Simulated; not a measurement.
# The cost of calculations on TeS3

The system is a crystal of composition TeS3. A run at the r²SCAN level (4 atoms, 14×14×14 k mesh) finished in 41 s, on 1 thread of an Intel Xeon Platinum 8488C (Sapphire Rapids). Every run below took under five minutes.

Cell: 4 atoms, space group I4/mmm, edges of 6.544 Å, angles of 146.3°, 146.3° and 48.4°, 21.50 Å³ per atom. Single points with forces and stress, computed with an electronic-structure code. Settings: a 14×14×14 k mesh; no spin polarisation. Each one ran with 1 thread of an Intel Xeon Platinum 8488C (Sapphire Rapids).

| Method | Basis | Gap (eV) | Pressure (GPa) | Largest force (eV/Å) | Wall time | Notes |
| --- | --- | --- | --- | --- | --- | --- |
| PBE | PAW, 420 eV | none | 0.0 | 0.007 | 83 s | also bands on a path, DOS, Bader charges, populations and fields on a grid |
| r²SCAN | PAW, 500 eV | none | −1.0 | 0.069 | 41 s |  |

No ratio is drawn from the two times, since the runs differ in settings.

The r²SCAN run was launched with `dft run input.yaml --threads 1 --pin off --max-ram 2560MiB --backend cpu --events-out ev --progress --plain --runs-dir out`.

Each time is the wall time of a single run on a host shared with other jobs, which makes it rough. The times of the program are those of a development build of December 2026. The results hold for the settings shown, and need not be converged.
